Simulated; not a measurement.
# Timings for C4H6FNO: r²SCAN, CCSD(T) and more

C4H6FNO (SMILES OC1=NCC(F)C1) has 13 atoms, and is taken here as neutral and with spin multiplicity 1. A run at the CCSD(T)/def2-SVP level (128 basis functions) took 48 s, on 2 threads of an Arm Neoverse V1.

Neighbour distances include: C–F 1.39 Å, C–O 1.34 Å, C–N 1.27 to 1.46 Å, C–C 1.51 to 1.54 Å. Single points, computed with an electronic-structure code. Each run used 2 threads of an Arm Neoverse V1.
- MP2 (def2-TZVPP, 301 functions; 7 frozen orbitals): 14 s; energy −385.20194 hartree, correlation energy −1.33385 hartree
- CCSD(T) (def2-SVP, 128 functions; 7 frozen orbitals): 48 s; energy −384.55675 hartree, correlation energy −1.14276 hartree

No cost ratio is given, since the runs differ in settings.

Another geometry was used too. Neighbour distances include: C–F 1.38 Å, C–O 1.33 Å, C–N 1.26 to 1.44 Å, C–C 1.51 to 1.55 Å. Single point, run with an electronic-structure code. Settings: def2-SVP (128 functions); no search from other starts. r²SCAN-D4 took 3.0 s on 2 threads of an Arm Neoverse V1. Result: energy −385.35649 hartree, HOMO–LUMO gap 6.31 eV.

The CCSD(T)/def2-SVP run was launched with `dft run input.yaml --threads 2 --pin off --max-ram 5220MiB --events-out events.jsonl --progress --plain --runs-dir runs`.

Times are wall-clock times, each measured once on a host shared with other jobs, which makes it rough. The times of the program are those of a development build of December 2026. Unless noted, its times include a search for a lower state from other starts. The results hold for the settings shown, and need not be converged.
